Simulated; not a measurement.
# C2H2Cl at 11 levels of theory: results, times and hardware

C2H2Cl (SMILES C#C.[Cl-]) has 5 atoms, and is taken here with a charge of −1 and with spin multiplicity 1. A run at the CCSD(T)/def2-TZVPPD level (159 basis functions) needed 8.0 s, on 2 threads of an Intel Xeon 6975P-C (Granite Rapids).

Neighbour distances: C–C 1.20 Å, C–H 1.06 to 1.10 Å. No bond of normal length joins Cl and C2H2, which come within 2.21 Å. Single points, run with an electronic-structure code. Each one ran with 2 threads of an Intel Xeon 6975P-C (Granite Rapids).

| Method | Basis | Energy (hartree) | Correlation energy (hartree) | HOMO–LUMO gap (eV) | Wall time | Notes |
| --- | --- | --- | --- | --- | --- | --- |
| BLYP-D4 | def2-TZVPPD (159 functions) | −537.63670 | – | – | 0.75 s |  |
| PBE-D4 | def2-TZVPPD (159 functions) | −537.36627 | – | – | 0.60 s |  |
| B97M-V | def2-TZVPPD (159 functions) | −537.53900 | – | – | 2.1 s |  |
| r²SCAN-D4 | def2-TZVPPD (159 functions) | −537.57582 | – | – | 1.1 s |  |
| HF | STO-3G (21 functions) | −530.35483 | – | – | 0.05 s |  |
| HSE06-D4 | def2-TZVPPD (159 functions) | −537.39327 | – | – | 1.0 s |  |
| PBE0-D4 | def2-TZVPPD (159 functions) | −537.40595 | – | 5.17 | 0.85 s |  |
| ωB97M-V | def2-TZVPPD (159 functions) | −537.60202 | – | – | 2.1 s |  |
| B2PLYP | def2-TZVPPD (159 functions) | −537.46366 | – | – | 1.6 s | 7 frozen orbitals |
| MP2 | def2-QZVPPD (271 functions) | −537.00186 | −0.55757 | – | 4.0 s | 7 frozen orbitals |
| CCSD(T) | def2-TZVPPD (159 functions) | −537.00045 | −0.57140 | – | 8.0 s | 7 frozen orbitals |

On like hardware and at like settings, ωB97M-V/def2-TZVPPD took about as long as B97M-V/def2-TZVPPD, B2PLYP/def2-TZVPPD about 0.79 times as long and CCSD(T)/def2-TZVPPD about 3.8 times as long. A ratio under one can come from fewer iterations or a quieter host. No ratio to B97M-V/def2-TZVPPD is drawn for PBE0-D4/def2-TZVPPD or MP2/def2-QZVPPD, because of different settings or a very short run.

The CCSD(T)/def2-TZVPPD run was launched with `dft run in.yaml --threads 2 --pin off --events-out ev --progress --plain --max-ram 5222MiB`.

Times are wall-clock times, each measured once on a shared host, where other jobs can slow it. The times of the program are those of a development build of December 2026. Unless noted, its times include a search for a lower state from other starts. The results hold for the settings shown, and need not be converged.
